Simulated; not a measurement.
Sn3Ge5C8 at 2 levels of theory: results, times and hardware

The system is a periodic cell of composition Sn3Ge5C8. A run at the HSE06 level (64 atoms, 1×1×1 k mesh) finished in 19 s, on one NVIDIA GB300 GPU and 8 threads of an Arm Neoverse V2. Every run below took under a minute.

Cell: 64 atoms, space group P1, edges of 9.482 Å, angles of 90°, 13.32 Å³ per atom. Single point with forces, populations and analysis of states, run with an electronic-structure code. Settings: plane waves to 420 eV with PAW; a 1×1×1 k mesh; no spin polarisation. HSE06 took 19 s on one NVIDIA GB300 GPU and 8 threads of an Arm Neoverse V2. Result: largest force 0.176 eV/Å.

At one k point in this cell, the results of HSE06 may be off.

Starting cell: 64 atoms, space group P1, edges of 9.486 Å, angles of 90°, 13.34 Å³ per atom. Relaxation of the atoms and part of the cell, run with an electronic-structure code. Further output: populations. Settings: plane waves to 420 eV with PAW; a 1×1×1 shifted k mesh; no spin polarisation; symmetry off. PBEsol took 6.1 s on one NVIDIA GB300 GPU and 8 threads of an Arm Neoverse V2. Result: relaxed volume 13.32 Å³/atom, gap 2.23 eV.

The HSE06 run was launched with:
    dft run in.yaml --threads 8 --pin off --max-ram 118750MiB --runs-dir r --events-out ev --progress --plain --backend cuda --devices 0,

Times are wall-clock times, each measured once on a shared host, where other jobs can slow it. Other jobs may have used the GPU too. The program was a development build of December 2026, and later builds may differ in speed. Gaps are read on the k mesh, which can miss the band edges. Results belong to these settings; their convergence is not shown here.
